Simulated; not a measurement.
# What PBE and CCSD(T) cost for C3H5FO2

C3H5FO2 (SMILES CC(O)(F)C=O) has 11 atoms, and is taken here as neutral and with spin multiplicity 1. A run at the CCSD(T)/def2-TZVPP level (256 basis functions) took 5.1 min, on 4 threads of an Arm Neoverse V1. Every run below took under ten minutes.

Neighbour distances include: C–F 1.40 Å, C–O 1.20 to 1.36 Å, C–C 1.50 to 1.53 Å, O–H 0.97 Å. Single points, run with an electronic-structure code. Each run used 4 threads of an Arm Neoverse V1.

| Method | Basis | Energy (hartree) | Correlation energy (hartree) | HOMO–LUMO gap (eV) | Dipole (D) | Wall time | Notes |
| --- | --- | --- | --- | --- | --- | --- | --- |
| PBE-D4 | def2-TZVPP (256 functions) | −367.37380 | – | 3.85 | 1.95 | 2.8 s | also forces |
| r²SCAN-D4 | def2-TZVPP (256 functions) | −367.58809 | – | 4.38 | 2.05 | 5.5 s | also forces |
| B3LYP-D4 | def2-TZVPP (256 functions) | −367.78394 | – | 6.15 | 2.13 | 5.0 s | also forces |
| PBE0-D4 | def2-TZVPP (256 functions) | −367.37981 | – | 6.65 | – | 3.2 s |  |
| ωB97X-V | def2-TZVPP (256 functions) | −367.65346 | – | 11.56 | – | 8.5 s |  |
| B2PLYP | def2-TZVPP (256 functions) | −367.51555 | – | – | – | 6.5 s | 6 frozen orbitals |
| MP2 | def2-QZVPP (492 functions) | −367.14994 | −1.30404 | – | – | 31 s | 6 frozen orbitals |
| CCSD(T) | def2-TZVPP (256 functions) | −367.11093 | −1.28133 | – | – | 5.1 min | 6 frozen orbitals |

At the same numerical settings on the same kind of machine, r²SCAN-D4/def2-TZVPP took about 2.0 times as long as PBE-D4/def2-TZVPP, and B3LYP-D4/def2-TZVPP about 1.8 times. No ratio to PBE-D4/def2-TZVPP is drawn for the other higher levels, since the runs differ in settings.

The CCSD(T)/def2-TZVPP run was launched with `dft run in.yaml --threads 4 --pin off --events-out ev --progress --plain --max-ram 10444MiB`.

Times are wall-clock times, each measured once on a shared host, where other jobs can slow it. The times of the program are those of a development build of December 2026. Unless noted, its times include a search for a lower state from other starts. The results hold for the settings shown, and need not be converged.
